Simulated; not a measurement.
# Li2Sn at 3 levels of theory: results, times and hardware

Li2Sn has 3 atoms, and is taken here as neutral and with spin multiplicity 3, which need not be its ground state. A run at the PBE0-D4/def2-TZVPD level (90 basis functions) finished in 1.3 s, on 4 threads of an Arm Neoverse V1. Every run below took under ten seconds.

Neighbour distances: Li–Sn 2.71 Å. Single points, run with an electronic-structure code. Settings: def2-TZVPD (90 functions); unrestricted; no search from other starts; core potential. Each run used 4 threads of an Arm Neoverse V1.
- PBE-D4 (started from an earlier run): 1.0 s; energy −229.28082 hartree
- r²SCAN-D4 (started from an earlier run): 2.1 s; energy −229.40003 hartree
- PBE0-D4: 1.3 s; energy −229.29689 hartree

No ratio to PBE-D4 is drawn for r²SCAN-D4 or PBE0-D4, because of different settings or a start from an earlier run. ⟨S²⟩ of the unrestricted determinant reaches 2.15, against 2.00 for a pure spin state.

The PBE0-D4 run was launched with `dft run in.yaml --threads 4 --pin off --events-out ev --progress --plain --max-ram 3916MiB`.

Times are wall-clock times, each measured once on a shared host, where other jobs can slow it. The times of the program are those of a development build of December 2026. The results hold for the settings shown, and need not be converged.
